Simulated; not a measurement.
# CHF2OSi at 2 levels of theory: results, times and hardware

CHF2OSi (SMILES F[CH]F.[O][Si]) has 6 atoms, and is taken here as neutral and with spin multiplicity 2. A run at the r²SCAN-D4/def2-SVP level (79 basis functions) took 3.6 s, on 1 thread of an Arm Neoverse V1. Every run below took under ten seconds.

Neighbour distances: Si–O 1.51 Å, C–F 1.33 Å, C–H 1.08 Å. No bond of normal length joins CHF2 and SiO, which come within 2.10 Å. Single points, run with an electronic-structure code. Settings: unrestricted. Each run used 1 thread of an Arm Neoverse V1.
- r²SCAN-D4 (def2-SVP, 79 functions; no search from other starts): 3.6 s; energy −602.53009 hartree
- HF (STO-3G, 30 functions): 1.6 s; energy −593.40399 hartree

No ratio is drawn from the two times, since the runs differ in settings.

The r²SCAN-D4/def2-SVP run was launched with `dft run input.yaml --threads 1 --pin off --max-ram 2610MiB --events-out events.jsonl --progress --plain --runs-dir runs`.

Times are wall-clock times, each measured once on a shared host, where other jobs can slow it. The times of the program are those of a development build of December 2026. Unless noted, its times include a search for a lower state from other starts. The results hold for the settings shown, and need not be converged.
